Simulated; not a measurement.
Timings for Ge5: PBE, MP2 and more

Ge5 has 5 atoms, and is taken here with a charge of +1 and with spin multiplicity 4, which need not be its ground state. A run at the MP2/def2-TZVP level (240 basis functions) needed 82 s, on 4 threads of an Arm Neoverse V1, building on an earlier run. Every run below took under five minutes.

Neighbour distances: Ge–Ge 2.47 to 2.74 Å. Single points, computed with an electronic-structure code. Settings: unrestricted; no search from other starts. Each one ran with 4 threads of an Arm Neoverse V1.

Method     Basis                      Energy (hartree)  Correlation energy (hartree)  Wall time  Notes
LDA        def2-TZVP (240 functions)  −10369.03250      –                             4.3 s      started from an earlier run
PBE-D4     def2-TZVP (240 functions)  −10383.24517      –                             8.5 s      started from an earlier run
r²SCAN-D4  def2-TZVP (240 functions)  −10384.72920      –                             21 s       started from an earlier run
HF         STO-3G (90 functions)      −10258.52317      –                             3.4 s
PBE0-D4    def2-TZVP (240 functions)  −10383.47641      –                             23 s       started from an earlier run
B2PLYP     def2-TZVP (240 functions)  −10382.93767      –                             40 s       45 frozen orbitals; started from an earlier run
MP2        def2-TZVP (240 functions)  −10377.70472      −1.12888                      82 s       45 frozen orbitals; started from an earlier run

No ratio to PBE-D4/def2-TZVP is drawn for the higher levels, because of a start from an earlier run. ⟨S²⟩ of the unrestricted determinant reaches 4.41, against 3.75 for a pure spin state.

The MP2/def2-TZVP run was launched with:
    dft run in.yaml --threads 4 --pin off --events-out ev --progress --plain --max-ram 4787MiB

Each time is the wall time of a single run on a host shared with other jobs, which makes it rough. The times of the program are those of a development build of December 2026. The results hold for the settings shown, and need not be converged.
